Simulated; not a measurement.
# C2H6BrGaS: results and run times by method

C2H6BrGaS (SMILES [CH3][Ga]([SH])[CH2]Br) has 11 atoms, and is taken here as neutral and with spin multiplicity 1. A run at the CCSD(T)/def2-SVP level (140 basis functions) finished in 19 s, on 2 threads of an Intel Xeon 6975P-C (Granite Rapids). Every run below took under a minute.

Neighbour distances include: Ga–S 2.22 Å, C–Br 1.96 Å, Ga–C 1.95 to 1.98 Å, S–H 1.35 Å. Single points, computed with an electronic-structure code. Hardware for each run: 2 threads of an Intel Xeon 6975P-C (Granite Rapids).

| Method | Basis | Energy (hartree) | Correlation energy (hartree) | Wall time | Notes |
| --- | --- | --- | --- | --- | --- |
| MP2 | def2-TZVPP (284 functions) | −4973.54892 | −1.03492 | 9.0 s | 25 frozen orbitals |
| CCSD(T) | def2-SVP (140 functions) | −4972.64898 | −0.92608 | 19 s | 25 frozen orbitals |

No ratio is drawn from the two times, since the runs differ in settings.

Another geometry was used too. Neighbour distances include: Ga–S 2.25 Å, C–Br 1.96 Å, Ga–C 2.03 to 2.07 Å, S–H 1.33 Å. Single point, run with an electronic-structure code. Settings: def2-SVP (140 functions); no search from other starts. r²SCAN-D4 took 2.3 s on 2 threads of an Intel Xeon 6975P-C (Granite Rapids). Result: energy −4976.23258 hartree, HOMO–LUMO gap 4.69 eV.

The CCSD(T)/def2-SVP run was launched with `dft run input.yaml --threads 2 --pin off --max-ram 5220MiB --events-out events.jsonl --progress --plain --runs-dir runs`.

Times are wall-clock times, each measured once on a host shared with other jobs, which makes it rough. The program was a development build of December 2026, and later builds may differ in speed. Unless noted, its times include a search for a lower state from other starts. Results belong to these settings; their convergence is not shown here.
